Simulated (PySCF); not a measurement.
# C12H14N2: results and run times by method

C12H14N2 (SMILES CC(=C(C)c1ccc[nH]1)c1ccc[nH]1) has 28 atoms, and is taken here as neutral and with spin multiplicity 1. An NMR calculation at the B3LYP/pcSseg-1 level (308 basis functions) finished in 5.3 min in PySCF, on 1 thread of an Intel Xeon Platinum 8259CL (Cascade Lake). Every run below took under ten minutes.

Neighbour distances: C–N 1.36 to 1.37 Å, C–C 1.35 to 1.50 Å, N–H 1.01 Å, C–H 1.07 to 1.09 Å. NMR calculations, run with PySCF 2.14.0 (with in-house routines). Settings: pcSseg-1 (308 functions); density fitting. Each run used 1 thread of an Intel Xeon Platinum 8259CL (Cascade Lake).

| Method | Mean C shielding (ppm) | Mean H shielding (ppm) | HOMO–LUMO gap (eV) | Wall time | Notes |
| --- | --- | --- | --- | --- | --- |
| PBE | 77.8 | 26.95 | 2.98 | 9.3 min |  |
| B3LYP | 74.6 | 27.14 | 4.31 | 5.3 min |  |
| PBE0 | 80.3 | 26.97 | 4.67 | 6.0 min | also fields on a grid |

No ratio to PBE is drawn for B3LYP or PBE0, because of different settings or possibly different loads on the hosts. A busy host probably lengthened the runs of PBE, B3LYP and PBE0.

Times are wall-clock times, each measured once on a shared host, where other jobs can slow it. The results hold for the settings shown, and need not be converged.
